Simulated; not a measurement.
How long does PBE0-DH take for CH3AlF2Se?

CH3AlF2Se has 8 atoms, and is taken here with a charge of −1 and with spin multiplicity 2. A run at the PBE0-DH/aug-cc-pVDZ level (159 basis functions) took 36 s, on 4 threads of an Arm Neoverse V1. Every run below took under a minute.

Neighbour distances: Al–Se 2.27 Å, C–Se 1.97 Å, Al–F 1.65 to 1.66 Å, C–H 1.10 Å. Single point, run with an electronic-structure code. Settings: def2-TZVPD (244 functions); unrestricted; no search from other starts. PBE0 took 13 s on 2 threads of an Arm Neoverse V2. Result: energy −2883.25873 hartree.

Another geometry was used too. Neighbour distances: Al–Se 2.21 Å, C–Se 2.01 Å, Al–F 1.49 to 1.73 Å, C–H 1.01 to 1.18 Å. The geometry need not be a minimum. Single point, run with an electronic-structure code. Settings: aug-cc-pVDZ (159 functions); unrestricted. PBE0-DH (17 frozen orbitals) took 36 s on 4 threads of an Arm Neoverse V1. Result: energy −2882.93344 hartree.

The PBE0-DH/aug-cc-pVDZ run was launched with:
    dft run in.yaml --threads 4 --pin off --events-out ev --progress --plain --max-ram 10444MiB

Each time is the wall time of a single run on a shared host, where other jobs can slow it. The times of the program are those of a development build of December 2026. Unless noted, its times include a search for a lower state from other starts. Results belong to these settings; their convergence is not shown here.
